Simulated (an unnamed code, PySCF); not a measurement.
# C4H9BO3: results and run times by method

C4H9BO3 (SMILES COB(O)OC1CC1) has 17 atoms, and is taken here as neutral and with spin multiplicity 1. An NMR calculation at the PBE0/pcSseg-1 level (181 basis functions) took 21 s in PySCF, on 1 thread of an Arm Neoverse V1.

Neighbour distances include: C–O 1.39 to 1.40 Å, B–O 1.36 to 1.37 Å, C–C 1.49 to 1.51 Å, O–H 0.96 Å. NMR calculations, run with PySCF 2.14.0 (with in-house routines). Settings: pcSseg-1 (181 functions); density fitting. Hardware for each run: 1 thread of an Arm Neoverse V1.
- KT3: 33 s; mean C shielding 153.0 ppm, mean H shielding 29.12 ppm, HOMO–LUMO gap 6.41 eV
- PBE0 (continuum solvent, chloroform): 21 s; mean C shielding 156.0 ppm, mean H shielding 28.91 ppm, HOMO–LUMO gap 9.00 eV

No cost ratio is given, since the runs differ in settings.

Another geometry was used too. Neighbour distances include: C–O 1.39 to 1.41 Å, B–O 1.36 to 1.37 Å, C–C 1.50 Å, O–H 0.96 Å. Single point, computed with the unnamed code. Settings: def2-SVP (157 functions); no search from other starts. r²SCAN-D4 result: energy −407.94373 hartree.

The r²SCAN-D4/def2-SVP run was launched with `dft run input.yaml --threads 4 --pin off --max-ram 7830MiB --events-out events.jsonl --progress --plain --runs-dir runs`.

Each time is the wall time of a single run on a shared host, where other jobs can slow it. The results hold for the settings shown, and need not be converged.
